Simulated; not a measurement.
# How long does r²SCAN take for CH3AlOSn?

CH3AlOSn has 7 atoms, and is taken here as neutral and with spin multiplicity 1. A run at the r²SCAN-D4/def2-SVP level (87 basis functions) finished in 3.3 s, on 1 thread of an Arm Neoverse V1.

Neighbour distances include: Sn–C 2.02 Å, Al–O 1.64 Å, Al–C 1.97 Å, Al–H 1.54 Å. Single points, computed with an electronic-structure code. Each one ran with 1 thread of an Arm Neoverse V1.

| Method | Basis | Energy (hartree) | Wall time | Notes |
| --- | --- | --- | --- | --- |
| r²SCAN-D4 | def2-SVP (87 functions) | −571.68429 | 3.3 s | no search from other starts; core potential |
| HF | STO-3G (49 functions) | −6315.18589 | 0.75 s |  |

No ratio is drawn from the two times, since the runs differ in settings.

The r²SCAN-D4/def2-SVP run was launched with `dft run input.yaml --threads 1 --pin off --max-ram 2610MiB --events-out events.jsonl --progress --plain --runs-dir runs`.

Each time is the wall time of a single run on a shared host, where other jobs can slow it. The program was a development build of December 2026, and later builds may differ in speed. Unless noted, its times include a search for a lower state from other starts. The results hold for the settings shown, and need not be converged.
